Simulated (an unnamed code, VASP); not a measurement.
# CuTe: results and run times by method

The system is a crystal of composition CuTe. A relaxation of cell and atoms at the r²SCAN level (2 atoms, 18×18×16 k mesh) needed 2.3 h in VASP, with 1 MPI rank on an Intel Xeon (Emerald Rapids).

Starting cell: 2 atoms, space group P-6m2, edges of 3.770, 3.770 and 3.498 Å, angles of 90°, 90° and 120°, 21.53 Å³ per atom. Relaxation of cell and atoms, run with VASP 6.6.1. Settings: plane waves to 660 eV with PAW (Cu, Te); an 18×18×16 k mesh; no spin polarisation. r²SCAN took 2.3 h with 1 MPI rank on an Intel Xeon (Emerald Rapids). Result: relaxed volume 22.12 Å³/atom, no gap.

The time of r²SCAN includes a first relaxation with PBE, which took 22 min.

Another cell: 2 atoms, space group P-6m2, edges of 3.862, 3.862 and 3.769 Å, angles of 90°, 90° and 120°, 24.34 Å³ per atom. Single point with forces, stress and populations, run with the unnamed code. Settings: all-electron LAPW; an 8×8×7 k mesh; no spin polarisation; PBE. Result: no gap, pressure −5.9 GPa.

Each step of the r²SCAN run was launched with `mpirun -np 1 vasp_std > vasp.out`.

Times are wall-clock times, each measured once on a shared host, where other jobs can slow it. Results belong to these settings; their convergence is not shown here.
